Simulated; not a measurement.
What PBE and CCSDT(Q) cost for B2S

B2S has 3 atoms, and is taken here with a charge of +1 and with spin multiplicity 2. A run at the CCSDT(Q)/cc-pVDZ level (46 basis functions) took 3.1 min, on 1 thread of an AMD EPYC.

Neighbour distances: B–S 1.62 Å, B–B 1.59 Å. Single points, computed with an electronic-structure code. Settings: cc-pVDZ (46 functions). Each one ran with 1 thread of an AMD EPYC.

Method          Energy (hartree)  Correlation energy (hartree)  Wall time  Notes
PBE             −447.18249        –                             8.5 s      unrestricted
r²SCAN          −447.37159        –                             17 s       unrestricted
HF              −446.49160        –                             15 s       unrestricted
B3LYP           −447.45124        –                             5.5 s      unrestricted
PBE0            −447.21517        –                             5.5 s      unrestricted
ωB97M-V         −447.38239        –                             17 s       unrestricted
B2PLYP          −447.23978        –                             17 s       7 frozen orbitals; unrestricted
RPA@PBE         −446.88415        −0.43180                      12 s       7 frozen orbitals; unrestricted
SC-NEVPT2(3,8)  −446.72057        –                             26 s       frozen core; restricted open-shell
CCSD(T)         −446.75938        −0.26778                      83 s       7 frozen orbitals; unrestricted
CCSDT(Q)        −446.76645        −0.27485                      3.1 min    7 frozen orbitals; unrestricted

No ratio to PBE is drawn for the higher levels, because of different settings or searches for a lower state. ⟨S²⟩ of the unrestricted determinant reaches 1.45, against 0.75 for a pure spin state. CCSDT(Q) lies 7.07 millihartree below CCSD(T). The T1 diagnostic reaches 0.095, so coupled cluster is less dependable here than usual. A busy host probably lengthened the runs of HF and CCSD(T).

The CCSDT(Q) run was launched with:
    dft run in.yaml --threads 1 --pin off --events-out ev --progress --plain --max-ram 2393MiB

Times are wall-clock times, each measured once on a host shared with other jobs, which makes it rough. The program was a development build of December 2026, and later builds may differ in speed. Unless noted, its times include a search for a lower state from other starts. Results belong to these settings; their convergence is not shown here.
